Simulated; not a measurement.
The cost of calculations on SiH2O

SiH2O has 4 atoms, and is taken here as neutral and with spin multiplicity 1. A run at the r²SCAN-D4/def2-SVP level (42 basis functions) took 0.44 s, on 1 thread of an Intel Xeon 6975P-C (Granite Rapids). Every run below took under ten seconds.

Neighbour distances: Si–O 1.51 Å. No bond of normal length joins SiO, H and H, which come within 0.79 Å. Single points, run with an electronic-structure code. Hardware for each run: 1 thread of an Intel Xeon 6975P-C (Granite Rapids).

Method     Basis                    Energy (hartree)  Wall time  Notes
r²SCAN-D4  def2-SVP (42 functions)  −365.66130        0.44 s     no search from other starts
HF         STO-3G (16 functions)    −360.51017        0.06 s

No ratio is drawn from the two times, since the runs differ in settings.

The r²SCAN-D4/def2-SVP run was launched with:
    dft run input.yaml --threads 1 --pin off --max-ram 2610MiB --events-out events.jsonl --progress --plain --runs-dir runs

Each time is the wall time of a single run on a shared host, where other jobs can slow it. The times of the program are those of a development build of December 2026. Unless noted, its times include a search for a lower state from other starts. Results belong to these settings; their convergence is not shown here.
